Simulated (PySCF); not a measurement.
# Timings for C3H11BN2O2: BHandHLYP and PBE0

C3H11BN2O2 has 19 atoms, and is taken here as neutral and with spin multiplicity 1. An NMR calculation at the PBE0/pcSseg-1 level (191 basis functions) took 55 s in PySCF, on 1 thread of an Arm Neoverse N1.

Neighbour distances include: C–N 1.46 to 1.47 Å, B–O 1.40 Å, B–N 1.92 Å, C–C 1.52 to 1.54 Å. NMR calculations with field gradients and fields on a grid, run with PySCF 2.14.0 (with in-house routines). Settings: density fitting. Each run used 1 thread of an Arm Neoverse N1.
- BHandHLYP (cc-pVDZ, 167 functions): 48 s; mean C shielding 159.1 ppm, mean H shielding 30.48 ppm, HOMO–LUMO gap 9.26 eV
- PBE0 (pcSseg-1, 191 functions): 55 s; mean C shielding 145.3 ppm, mean H shielding 30.02 ppm, HOMO–LUMO gap 6.87 eV

No ratio is drawn from the two times, since the runs differ in settings.

Times are wall-clock times, each measured once on a shared host, where other jobs can slow it. The results hold for the settings shown, and need not be converged.
